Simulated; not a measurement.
# C6H8F2 at 3 levels of theory: results, times and hardware

C6H8F2 (SMILES CC=C(F)C(C)=CF) has 16 atoms, and is taken here as neutral and with spin multiplicity 1. A run at the CCSD(T)/def2-SVP level (152 basis functions) finished in 56 s, on 4 threads of an Arm Neoverse V1. Every run below took under a minute.

Neighbour distances: C–F 1.34 to 1.36 Å, C–C 1.34 to 1.51 Å, C–H 1.09 to 1.10 Å. Single points, run with an electronic-structure code. Hardware for each run: 4 threads of an Arm Neoverse V1.
- MP2 (def2-TZVPP, 360 functions; 8 frozen orbitals): 12 s; energy −432.35200 hartree, correlation energy −1.47829 hartree
- CCSD(T) (def2-SVP, 152 functions; 8 frozen orbitals): 56 s; energy −431.64824 hartree, correlation energy −1.27858 hartree

No cost ratio is given, since the runs differ in settings.

Another geometry was used too. Neighbour distances: C–F 1.34 to 1.36 Å, C–C 1.33 to 1.50 Å, C–H 1.08 to 1.09 Å. Single point, run with an electronic-structure code. Settings: def2-SVP (152 functions); no search from other starts. r²SCAN-D4 took 2.4 s on 4 threads of an Arm Neoverse V1. Result: energy −432.55038 hartree.

The CCSD(T)/def2-SVP run was launched with `dft run input.yaml --threads 4 --pin off --max-ram 7830MiB --events-out events.jsonl --progress --plain --runs-dir runs`.

Each time is the wall time of a single run on a shared host, where other jobs can slow it. The program was a development build of December 2026, and later builds may differ in speed. Unless noted, its times include a search for a lower state from other starts. The results hold for the settings shown, and need not be converged.
